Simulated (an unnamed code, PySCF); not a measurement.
CAlCl2NS: results and run times by method

CAlCl2NS has 6 atoms, and is taken here as neutral and with spin multiplicity 1. A run at the CCSD(T)/def2-TZVPP level (230 basis functions) finished in 10 s in the unnamed code, on one NVIDIA H100 GPU and 2 threads of an AMD EPYC 7R13 (Zen 3), building on an earlier run.

Neighbour distances: Al–Cl 2.09 Å, C–S 1.58 Å, Al–N 1.77 Å, C–N 1.21 Å. Single points, run with the unnamed code. Settings: no search from other starts.

Method     Basis                       Energy (hartree)  Correlation energy (hartree)  HOMO–LUMO gap (eV)  Dipole (D)  Wall time  Hardware                                            Notes
LDA        def2-TZVP (210 functions)   −1647.99677       –                             3.97                –           1.5 s      2 threads, AMD EPYC 7R13 (Zen 3)                    started from an earlier run
PBE-D4     def2-TZVP (210 functions)   −1653.38091       –                             4.05                –           2.3 s      2 threads, AMD EPYC 7R13 (Zen 3)                    started from an earlier run
r²SCAN-D4  def2-TZVP (210 functions)   −1654.00450       –                             4.55                0.52        6.0 s      2 threads, AMD EPYC 7R13 (Zen 3)                    started from an earlier run; also forces
HF         6-31G (70 functions)        −1650.74556       –                             11.14               –           0.55 s     2 threads, AMD EPYC 7R13 (Zen 3)
B3LYP-D4   6-31G (70 functions)        −1653.94844       –                             5.28                –           1.1 s      2 threads, AMD EPYC 7R13 (Zen 3)
PBE0-D4    def2-TZVP (210 functions)   −1653.50123       –                             5.95                –           4.7 s      2 threads, AMD EPYC 7R13 (Zen 3)                    started from an earlier run
ωB97M-V    def2-TZVP (210 functions)   −1654.05957       –                             9.77                –           11 s       2 threads, AMD EPYC 7R13 (Zen 3)                    started from an earlier run
MP2        def2-TZVP (210 functions)   −1651.98725       −0.93598                      –                   –           4.2 s      2 threads, AMD EPYC 7R13 (Zen 3)                    22 frozen orbitals; started from an earlier run
RPA@PBE    def2-TZVP (210 functions)   −1652.47351       −1.49351                      –                   –           4.9 s      2 threads, AMD EPYC 7R13 (Zen 3)                    22 frozen orbitals; started from an earlier run
CCSD(T)    def2-TZVPP (230 functions)  −1652.08701       −1.03542                      –                   –           10 s       1 × NVIDIA H100 + 2 threads, AMD EPYC 7R13 (Zen 3)  22 frozen orbitals; started from an earlier run

No ratio to PBE-D4/def2-TZVP is drawn for the higher levels, because of different hardware or settings or a start from an earlier run.

Another geometry was used too. Neighbour distances: Al–Cl 2.02 Å, C–S 1.55 Å, Al–N 1.80 Å, C–N 1.20 Å. Single points with forces, run with PySCF 2.14.0. Each one ran with 1 thread of an Intel Xeon at 2.5 GHz (Skylake/Cascade Lake).

Method  Basis                     Energy (hartree)  HOMO–LUMO gap (eV)  Dipole (D)
PBE     cc-pVDZ (100 functions)   −1653.27922       4.00                1.48
r²SCAN  STO-3G (46 functions)     −1635.45532       4.60                0.20
HF      def2-SVP (100 functions)  −1650.40216       11.65               1.75
PBE0    def2-SVP (100 functions)  −1652.84719       6.02                1.54

The CCSD(T)/def2-TZVPP run was launched with:
    dft run in.yaml --threads 2 --pin off --events-out ev --progress --plain --max-ram 32768MiB --backend cuda --devices 0, --max-vram 18GiB

Each time is the wall time of a single run on a shared host, where other jobs can slow it. Other jobs may have used the GPU too. The times of the unnamed code are those of a development build of December 2026. The results hold for the settings shown, and need not be converged.
